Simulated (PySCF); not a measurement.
# What WP04 and B3LYP cost for C6H8Cl2F4

C6H8Cl2F4 (SMILES FC(F)(Cl)CCC(F)(F)CCCl) has 20 atoms, and is taken here as neutral and with spin multiplicity 1. A run at the B3LYP/6-31G* level (192 basis functions) needed 32 s in PySCF, on 1 thread of an Arm Neoverse N1. Every run below took under five minutes.

Neighbour distances: C–Cl 1.79 Å, C–F 1.35 to 1.37 Å, C–C 1.52 to 1.53 Å, C–H 1.09 Å. NMR calculation, run with PySCF 2.14.0 (with in-house routines). Settings: 6-31G* (192 functions); density fitting. WP04 took 67 s on 1 thread of an Arm Neoverse N1. Result: mean C shielding 115.2 ppm, mean H shielding 29.95 ppm, HOMO–LUMO gap 7.91 eV.

The geometry is the same as above. Single point, computed with PySCF 2.14.0 (with in-house routines). Settings: 6-31G* (192 functions); density fitting. B3LYP took 32 s on 1 thread of an Arm Neoverse N1. Result: energy −1553.21122 hartree, HOMO–LUMO gap 8.72 eV, dipole 3.03 D.

Times are wall-clock times, each measured once on a host shared with other jobs, which makes it rough. The results hold for the settings shown, and need not be converged.
